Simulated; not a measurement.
How long does PBE0 take for CH2OS?

CH2OS (SMILES O=CS) has 5 atoms, and is taken here as neutral and with spin multiplicity 3, which need not be its ground state. A run at the PBE0/def2-TZVPD level (141 basis functions) finished in 28 s, on 1 thread of an AMD EPYC (Zen 3). Every run below took under a minute.

Neighbour distances: C–S 1.79 Å, C–O 1.20 Å, S–H 1.35 Å, C–H 1.12 Å. Single point, run with an electronic-structure code. Settings: def2-TZVPD (141 functions); unrestricted. PBE0 took 28 s on 1 thread of an AMD EPYC (Zen 3). Result: energy −512.36538 hartree.

Another geometry was used too. Neighbour distances: C–S 1.76 Å, C–O 1.19 Å, S–H 1.33 Å, C–H 1.10 Å. Single point, run with an electronic-structure code. Settings: def2-SVP (56 functions); unrestricted; no search from other starts. r²SCAN-D4 took 5.4 s on 1 thread of an AMD EPYC (Zen 3). Result: energy −512.26554 hartree.

The PBE0/def2-TZVPD run was launched with:
    dft run input.yaml --threads 1 --pin off --max-ram 2610MiB --events-out events.jsonl --progress --plain --runs-dir runs

Each time is the wall time of a single run on a host shared with other jobs, which makes it rough. The times of the program are those of a development build of December 2026. Unless noted, its times include a search for a lower state from other starts. The results hold for the settings shown, and need not be converged.
